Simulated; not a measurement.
# MoH at 13 levels of theory: results, times and hardware

MoH has 2 atoms, and is taken here as neutral and with spin multiplicity 6, which need not be its ground state. A run at the CCSDTQ/def2-TZVP level (46 basis functions) finished in 24 s, on one NVIDIA H100 GPU and 2 threads of an AMD EPYC 7R13 (Zen 3). Every run below took under a minute.

Neighbour distances: Mo–H 1.70 Å. Single points, computed with an electronic-structure code. Settings: core potential.

| Method | Basis | Energy (hartree) | Correlation energy (hartree) | Dipole (D) | Wall time | Hardware | Notes |
| --- | --- | --- | --- | --- | --- | --- | --- |
| PBE | def2-TZVPP (70 functions) | −68.71652 | – | – | 1.2 s | 1 thread, Arm Neoverse V2 | unrestricted |
| r²SCAN | def2-TZVPP (70 functions) | −68.74205 | – | 2.38 | 2.9 s | 1 thread, Arm Neoverse V2 | unrestricted; also forces |
| HF | def2-TZVPP (70 functions) | −68.11089 | – | – | 0.51 s | 1 thread, Arm Neoverse V2 | unrestricted |
| B3LYP | def2-TZVPP (70 functions) | −68.72233 | – | – | 1.5 s | 1 thread, Arm Neoverse V2 | unrestricted |
| HSE06 | def2-TZVPP (70 functions) | −68.69203 | – | – | 1.8 s | 1 thread, Arm Neoverse V2 | unrestricted |
| r²SCAN0 | def2-TZVPP (70 functions) | −68.70256 | – | – | 2.9 s | 1 thread, Arm Neoverse V2 | unrestricted |
| B2PLYP | def2-TZVPP (70 functions) | −68.51393 | – | – | 2.1 s | 1 thread, Arm Neoverse V2 | 4 frozen orbitals; unrestricted |
| MP2 | def2-SVPD (42 functions) | −68.32669 | −0.23833 | – | 0.30 s | 1 thread, Arm Neoverse V2 | no frozen orbitals; unrestricted |
| RPA@PBE | def2-TZVPP (70 functions) | −68.33626 | −0.24201 | – | 2.4 s | 1 thread, Arm Neoverse V2 | 4 frozen orbitals; unrestricted |
| FIC-NEVPT4(SD)(7,6) | def2-mTZVP (36 functions) | −68.15286 | – | – | 0.66 s | 1 thread, Arm Neoverse V2 | frozen core; restricted open-shell; no search from other starts |
| CCSD(T) | def2-TZVPP (70 functions) | −68.24004 | −0.12914 | – | 9.0 s | 1 thread, Arm Neoverse V2 | 4 frozen orbitals; unrestricted; also forces |
| CCSD(T) | def2-QZVPP (111 functions) | −68.24863 | −0.13597 | – | 4.3 s | 1 × NVIDIA H100 + 2 threads, AMD EPYC 7R13 (Zen 3) | 4 frozen orbitals; unrestricted |
| CCSDT(Q) | def2-TZVPP (70 functions) | −68.24080 | −0.12990 | – | 44 s | 1 thread, Arm Neoverse V2 | 4 frozen orbitals; unrestricted |
| CCSDTQ | def2-TZVP (46 functions) | −68.21650 | −0.10670 | – | 24 s | 1 × NVIDIA H100 + 2 threads, AMD EPYC 7R13 (Zen 3) | 4 frozen orbitals; unrestricted |

No ratio to PBE/def2-TZVPP is drawn for the higher levels, because of different hardware or settings or searches for a lower state. CCSDT(Q)/def2-TZVPP lies 0.76 millihartree below CCSD(T)/def2-TZVPP.

The CCSDTQ/def2-TZVP run was launched with `dft run in.yaml --threads 2 --pin off --events-out ev --progress --plain --max-ram 49920MiB --backend cuda --devices 0, --max-vram 37GiB`.

Each time is the wall time of a single run on a shared host, where other jobs can slow it. Other jobs may have used the GPU too. The program was a development build of December 2026, and later builds may differ in speed. Unless noted, its times include a search for a lower state from other starts. Results belong to these settings; their convergence is not shown here.
